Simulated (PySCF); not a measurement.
# C2H7BCl2N2Si at 2 levels of theory: results, times and hardware

C2H7BCl2N2Si (SMILES ClB(Cl)[SiH]1NCCN1) has 15 atoms, and is taken here as neutral and with spin multiplicity 1. An NMR calculation at the PBE0/pcSseg-1 level (192 basis functions) finished in 49 s in PySCF, on 1 thread of an Intel Xeon Platinum 8259CL (Cascade Lake).

Neighbour distances include: B–Cl 1.71 to 1.72 Å, Si–N 1.73 Å, B–Si 1.98 Å, C–N 1.45 Å. NMR calculations with field gradients and a triplet excitation, run with PySCF 2.14.0 (with in-house routines). Settings: density fitting. Each run used 1 thread of an Intel Xeon Platinum 8259CL (Cascade Lake).
- BLYP (STO-3G, 59 functions): 18 s; mean C shielding 184.3 ppm, mean H shielding 31.88 ppm, HOMO–LUMO gap 1.23 eV
- PBE0 (pcSseg-1, 192 functions): 49 s; mean C shielding 139.0 ppm, mean H shielding 28.96 ppm, HOMO–LUMO gap 4.31 eV

No cost ratio is given, since the runs differ in settings.

Times are wall-clock times, each measured once on a host shared with other jobs, which makes it rough. The results hold for the settings shown, and need not be converged.
